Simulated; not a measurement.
# What PBE and r²SCAN cost for YGa2

The system is a crystal of composition YGa2. A relaxation of cell and atoms at the r²SCAN level (3 atoms, 12×12×12 k mesh) took 81 s, on 1 thread of an Arm Neoverse V2. Every run below took under five minutes.

Starting cell: 3 atoms, space group P6/mmm, edges of 4.174, 4.174 and 4.148 Å, angles of 90°, 90° and 120°, 20.86 Å³ per atom. Relaxations of cell and atoms, run with an electronic-structure code. Settings: a 12×12×12 k mesh; no spin polarisation. Each one ran with 1 thread of an Arm Neoverse V2.
- PBE (plane waves to 420 eV with PAW): 40 s; relaxed volume 21.14 Å³/atom, no gap
- r²SCAN (plane waves to 500 eV with PAW): 81 s; relaxed volume 20.82 Å³/atom, no gap

No ratio is drawn from the two times, since the runs differ in settings.

The r²SCAN run was launched with `dft run input.yaml --threads 1 --pin off --max-ram 2560MiB --backend cpu --events-out ev --progress --plain --runs-dir out`.

Times are wall-clock times, each measured once on a shared host, where other jobs can slow it. The times of the program are those of a development build of December 2026. The results hold for the settings shown, and need not be converged.
